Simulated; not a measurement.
What HF and r²SCAN cost for CHSbSi

CHSbSi (SMILES [SiH][C]#[Sb]) has 4 atoms, and is taken here as neutral and with spin multiplicity 3, which need not be its ground state. A run at the r²SCAN-D4/def2-SVP level (63 basis functions) finished in 3.3 s, on 1 thread of an Arm Neoverse V2. Every run below took under ten seconds.

Neighbour distances: C–Sb 2.05 Å, Si–C 1.71 Å, Si–H 1.45 Å. Single points, run with an electronic-structure code. Settings: unrestricted. Each run used 1 thread of an Arm Neoverse V2.

Method     Basis                    Energy (hartree)  Wall time  Notes
r²SCAN-D4  def2-SVP (63 functions)  −568.21535        3.3 s      no search from other starts; core potential
HF         STO-3G (42 functions)    −6574.79582       2.9 s

No ratio is drawn from the two times, since the runs differ in settings. ⟨S²⟩ of the unrestricted determinant reaches 3.22, against 2.00 for a pure spin state.

The r²SCAN-D4/def2-SVP run was launched with:
    dft run input.yaml --threads 1 --pin off --max-ram 2610MiB --events-out events.jsonl --progress --plain --runs-dir runs

Times are wall-clock times, each measured once on a shared host, where other jobs can slow it. The program was a development build of December 2026, and later builds may differ in speed. Unless noted, its times include a search for a lower state from other starts. Results belong to these settings; their convergence is not shown here.
